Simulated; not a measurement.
# C5H9BOSi at 3 levels of theory: results, times and hardware

C5H9BOSi (SMILES COC1=CBC([SiH3])=C1) has 17 atoms, and is taken here as neutral and with spin multiplicity 1. A run at the CCSD(T)/def2-SVP level (161 basis functions) needed 94 s, on 2 threads of an Arm Neoverse V1.

Neighbour distances include: Si–C 1.86 Å, C–O 1.34 to 1.43 Å, C–C 1.36 to 1.51 Å, B–C 1.54 to 1.63 Å. Single points, run with an electronic-structure code. Hardware for each run: 2 threads of an Arm Neoverse V1.
- MP2 (def2-TZVPP, 385 functions; 12 frozen orbitals): 28 s; energy −584.37181 hartree, correlation energy −1.24917 hartree
- CCSD(T) (def2-SVP, 161 functions; 12 frozen orbitals): 94 s; energy −583.82478 hartree, correlation energy −1.13255 hartree

No ratio is drawn from the two times, since the runs differ in settings.

Another geometry was used too. Neighbour distances include: Si–C 1.87 Å, C–O 1.34 to 1.41 Å, C–C 1.34 to 1.49 Å, B–C 1.53 to 1.61 Å. Single point, run with an electronic-structure code. Settings: def2-SVP (161 functions); no search from other starts. r²SCAN-D4 took 4.5 s on 2 threads of an Arm Neoverse V1. Result: energy −584.93013 hartree, HOMO–LUMO gap 1.77 eV.

The CCSD(T)/def2-SVP run was launched with `dft run input.yaml --threads 2 --pin off --max-ram 5220MiB --events-out events.jsonl --progress --plain --runs-dir runs`.

Times are wall-clock times, each measured once on a shared host, where other jobs can slow it. The times of the program are those of a development build of December 2026. Unless noted, its times include a search for a lower state from other starts. Results belong to these settings; their convergence is not shown here.
